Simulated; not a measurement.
# What PBE and PBE0 cost for C8H14Zr

C8H14Zr has 23 atoms, and is taken here with a charge of +1 and with spin multiplicity 2. A run at the PBE0-D4/def2-TZVP level (372 basis functions) needed 1.7 min, on 4 threads of an Arm Neoverse V2. Every run below took under five minutes.

Neighbour distances: Zr–C 2.24 to 2.53 Å, C–C 1.42 to 1.43 Å, C–H 1.10 to 1.12 Å. Single points, run with an electronic-structure code. Settings: def2-TZVP (372 functions); unrestricted; no search from other starts; core potential. Each one ran with 4 threads of an Arm Neoverse V2.
- PBE-D4 (started from an earlier run): 17 s; energy −359.76076 hartree
- LC-ωPBE (started from an earlier run): 27 s; energy −359.92838 hartree
- PBE0-D4: 1.7 min; energy −359.76528 hartree

No ratio to PBE-D4 is drawn for LC-ωPBE or PBE0-D4, because of different settings or a start from an earlier run.

The PBE0-D4 run was launched with `dft run in.yaml --threads 4 --pin off --events-out ev --progress --plain --max-ram 6963MiB`.

Each time is the wall time of a single run on a shared host, where other jobs can slow it. The times of the program are those of a development build of December 2026. The results hold for the settings shown, and need not be converged.
